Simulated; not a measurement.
KH: results and run times by method

KH has 2 atoms, and is taken here with a charge of +1 and with spin multiplicity 2. A run at the CCSD(T)/def2-TZVPP level (47 basis functions) took 1.5 s, on 2 threads of an AMD EPYC 7R13 (Zen 3). Every run below took under ten seconds.

Neighbour distances: K–H 2.26 Å. Single points, run with an electronic-structure code. Settings: def2-TZVPP (47 functions); unrestricted. Each run used 2 threads of an AMD EPYC 7R13 (Zen 3).

Method     Energy (hartree)  Correlation energy (hartree)  Wall time  Notes
PBE-D4     −600.02178        –                             1.4 s
r²SCAN-D4  −600.20943        –                             1.7 s
B3LYP-D4   −600.25712        –                             1.2 s
PBE0-D4    −600.07348        –                             1.5 s
ωB97M-V    −600.20947        –                             3.8 s
B2PLYP     −600.09369        –                             0.89 s     5 frozen orbitals
CCSD(T)    −599.66314        −0.16582                      1.5 s      5 frozen orbitals

No ratio to PBE-D4 is drawn for the higher levels, because of different settings or searches for a lower state.

The CCSD(T) run was launched with:
    dft run in.yaml --threads 2 --pin off --events-out ev --progress --plain --max-ram 32768MiB --backend cpu

Times are wall-clock times, each measured once on a shared host, where other jobs can slow it. The program was a development build of December 2026, and later builds may differ in speed. Unless noted, its times include a search for a lower state from other starts. Results belong to these settings; their convergence is not shown here.
